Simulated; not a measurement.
# Timings for C5H3NSe2: r²SCAN, CCSD(T) and more

C5H3NSe2 (SMILES N#Cc1c[se]c([SeH])c1) has 11 atoms, and is taken here as neutral and with spin multiplicity 1. A run at the CCSD(T)/def2-SVP level (163 basis functions) finished in 81 s, on 4 threads of an Arm Neoverse V1. Every run below took under five minutes.

Neighbour distances include: C–Se 1.86 to 1.91 Å, C–N 1.17 Å, C–C 1.38 to 1.44 Å, Se–H 1.49 Å. Single points, computed with an electronic-structure code. Each run used 4 threads of an Arm Neoverse V1.

| Method | Basis | Energy (hartree) | Correlation energy (hartree) | Wall time | Notes |
| --- | --- | --- | --- | --- | --- |
| MP2 | def2-TZVPP (324 functions) | −5046.77663 | −1.51508 | 17 s | 24 frozen orbitals |
| CCSD(T) | def2-SVP (163 functions) | −5045.73468 | −1.34537 | 81 s | 24 frozen orbitals |

No ratio is drawn from the two times, since the runs differ in settings.

Another geometry was used too. Neighbour distances include: C–Se 1.84 to 1.92 Å, C–N 1.15 Å, C–C 1.36 to 1.42 Å, Se–H 1.45 Å. Single point, computed with an electronic-structure code. Settings: def2-SVP (163 functions); no search from other starts. r²SCAN-D4 took 2.7 s on 4 threads of an Arm Neoverse V1. Result: energy −5049.23615 hartree.

The CCSD(T)/def2-SVP run was launched with `dft run input.yaml --threads 4 --pin off --max-ram 7830MiB --events-out events.jsonl --progress --plain --runs-dir runs`.

Times are wall-clock times, each measured once on a shared host, where other jobs can slow it. The times of the program are those of a development build of December 2026. Unless noted, its times include a search for a lower state from other starts. Results belong to these settings; their convergence is not shown here.
